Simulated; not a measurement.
# How long does CCSD(T) take for C3H2ClN3?

C3H2ClN3 (SMILES Clc1cncnn1) has 9 atoms, and is taken here as neutral and with spin multiplicity 1. A run at the CCSD(T)/def2-SVP level (112 basis functions) took 17 s, on 2 threads of an AMD EPYC 7R43 (Zen 3). Every run below took under a minute.

Neighbour distances include: C–Cl 1.73 Å, N–N 1.33 Å, C–N 1.32 to 1.34 Å, C–C 1.41 Å. Single points, run with an electronic-structure code. Each run used 2 threads of an AMD EPYC 7R43 (Zen 3).

| Method | Basis | Energy (hartree) | Correlation energy (hartree) | Wall time | Notes |
| --- | --- | --- | --- | --- | --- |
| MP2 | def2-TZVPP (256 functions) | −738.90382 | −1.23737 | 10 s | 11 frozen orbitals |
| CCSD(T) | def2-SVP (112 functions) | −738.24961 | −1.06463 | 17 s | 11 frozen orbitals |

No cost ratio is given, since the runs differ in settings.

Another geometry was used too. Neighbour distances include: C–Cl 1.71 Å, N–N 1.30 Å, C–N 1.31 to 1.33 Å, C–C 1.40 Å. Single point, computed with an electronic-structure code. Settings: def2-SVP (112 functions); no search from other starts. r²SCAN-D4 took 2.3 s on 2 threads of an AMD EPYC 7R43 (Zen 3). Result: energy −739.38445 hartree.

The CCSD(T)/def2-SVP run was launched with `dft run input.yaml --threads 2 --pin off --max-ram 4350MiB --events-out events.jsonl --progress --plain --runs-dir runs`.

Each time is the wall time of a single run on a shared host, where other jobs can slow it. The program was a development build of December 2026, and later builds may differ in speed. Unless noted, its times include a search for a lower state from other starts. Results belong to these settings; their convergence is not shown here.
